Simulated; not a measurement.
# How long does r²SCAN take for NOF?

The system is a crystal of composition NOF. A relaxation of cell and atoms at the r²SCAN+rVV10 level (12 atoms, 6×6×2 k mesh) needed 4.1 min, on 4 threads of an Arm Neoverse V2.

Starting cell: 12 atoms, space group P2_12_12_1, edges of 4.424, 4.212 and 11.106 Å, angles of 90°, 17.24 Å³ per atom. Relaxation of cell and atoms, computed with an electronic-structure code. Settings: plane waves to 500 eV with PAW; a 6×6×2 k mesh; no spin polarisation. r²SCAN+rVV10 took 4.1 min on 4 threads of an Arm Neoverse V2. Result: relaxed volume 13.37 Å³/atom, gap 3.45 eV.

Starting cell: 12 atoms, space group P2_12_12_1, edges of 4.013, 4.282 and 10.008 Å, angles of 90°, 14.33 Å³ per atom. Relaxation of cell and atoms, computed with an electronic-structure code. Further output: fields on a grid. Settings: plane waves to 420 eV with PAW; a 6×6×2 k mesh; no spin polarisation. PBEsol took 3.9 min on 4 threads of an Arm Neoverse V2. Result: relaxed volume 17.24 Å³/atom, gap 3.27 eV.

The r²SCAN+rVV10 run was launched with `dft run input.yaml --threads 4 --pin off --max-ram 4608MiB --backend cpu --events-out ev --progress --plain --runs-dir out`.

Times are wall-clock times, each measured once on a shared host, where other jobs can slow it. The program was a development build of December 2026, and later builds may differ in speed. Gaps are read on the k mesh, which can miss the band edges. Results belong to these settings; their convergence is not shown here.
